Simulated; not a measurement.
The cost of calculations on VHO3

VHO3 has 5 atoms, and is taken here with a charge of +1 and with spin multiplicity 2. A run at the PBE0-D4/def2-TZVP level (144 basis functions) needed 5.5 s, on 4 threads of an Arm Neoverse V1, building on an earlier run. Every run below took under ten seconds.

Neighbour distances: V–O 1.59 to 1.79 Å, O–H 0.96 Å. Single points, run with an electronic-structure code. Settings: def2-TZVP (144 functions); unrestricted; no search from other starts; started from an earlier run. Each run used 4 threads of an Arm Neoverse V1.

Method     Energy (hartree)  Wall time
PBE-D4     −1169.66689       3.7 s
r²SCAN-D4  −1169.95952       8.5 s
PBE0-D4    −1169.60145       5.5 s

No ratio to PBE-D4 is drawn for r²SCAN-D4 or PBE0-D4, because of a start from an earlier run.

The PBE0-D4 run was launched with:
    dft run in.yaml --threads 4 --pin off --events-out ev --progress --plain --max-ram 3916MiB

Times are wall-clock times, each measured once on a shared host, where other jobs can slow it. The times of the program are those of a development build of December 2026. The results hold for the settings shown, and need not be converged.
